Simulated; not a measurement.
Timings for C2H4BrCu: PBE0, CCSD(T) and more

C2H4BrCu has 8 atoms, and is taken here as neutral and with spin multiplicity 1. A run at the CCSD(T)/def2-SVP level (111 basis functions) took 73 s, on 2 threads of an AMD EPYC (Zen 3).

Neighbour distances include: Cu–Br 3.14 Å, C–Br 1.88 Å, Cu–C 2.09 Å, C–C 1.36 Å. Single points, run with an electronic-structure code. Each one ran with 2 threads of an AMD EPYC (Zen 3).

Method   Basis                       Energy (hartree)  Correlation energy (hartree)  HOMO–LUMO gap (eV)  Dipole (D)  Wall time  Notes
PBE0     def2-TZVPD (215 functions)  −4292.64996       –                             4.49                4.31        26 s       also forces
MP2      def2-TZVPP (230 functions)  −4290.90039       −1.52879                      –                   –           35 s       16 frozen orbitals
CCSD(T)  def2-SVP (111 functions)    −4289.68707       −0.95152                      –                   –           73 s       16 frozen orbitals

No ratio to PBE0/def2-TZVPD is drawn for MP2/def2-TZVPP or CCSD(T)/def2-SVP, since the runs differ in settings.

The CCSD(T)/def2-SVP run was launched with:
    dft run input.yaml --threads 2 --pin off --max-ram 4350MiB --events-out events.jsonl --progress --plain --runs-dir runs

Each time is the wall time of a single run on a host shared with other jobs, which makes it rough. The program was a development build of December 2026, and later builds may differ in speed. Unless noted, its times include a search for a lower state from other starts. Results belong to these settings; their convergence is not shown here.
